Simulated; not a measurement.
# Timings for BSiPNH8: r²SCAN and PBE0

BSiPNH8 (SMILES NB[PH2+][SiH3]) has 12 atoms, and is taken here with a charge of +1 and with spin multiplicity 3, which need not be its ground state. A run at the PBE0/def2-TZVPD level (232 basis functions) finished in 24 s, on 2 threads of an Intel Xeon Platinum 8259CL (Cascade Lake). Every run below took under a minute.

Neighbour distances include: Si–P 2.34 Å, B–P 1.97 Å, B–N 1.38 Å, P–H 1.42 Å. Single point, computed with an electronic-structure code. Settings: def2-TZVPD (232 functions); unrestricted. PBE0 took 24 s on 2 threads of an Intel Xeon Platinum 8259CL (Cascade Lake). Result: energy −714.55098 hartree.

Another geometry was used too. Neighbour distances include: Si–P 2.31 Å, B–P 1.92 Å, B–N 1.36 Å, P–H 1.38 Å. Single point, computed with an electronic-structure code. Settings: def2-SVP (104 functions); unrestricted; no search from other starts. r²SCAN-D4 took 5.1 s on 2 threads of an Intel Xeon Platinum 8259CL (Cascade Lake). Result: energy −714.48657 hartree.

The PBE0/def2-TZVPD run was launched with `dft run input.yaml --threads 2 --pin off --max-ram 4350MiB --events-out events.jsonl --progress --plain --runs-dir runs`.

Times are wall-clock times, each measured once on a shared host, where other jobs can slow it. The program was a development build of December 2026, and later builds may differ in speed. Unless noted, its times include a search for a lower state from other starts. The results hold for the settings shown, and need not be converged.
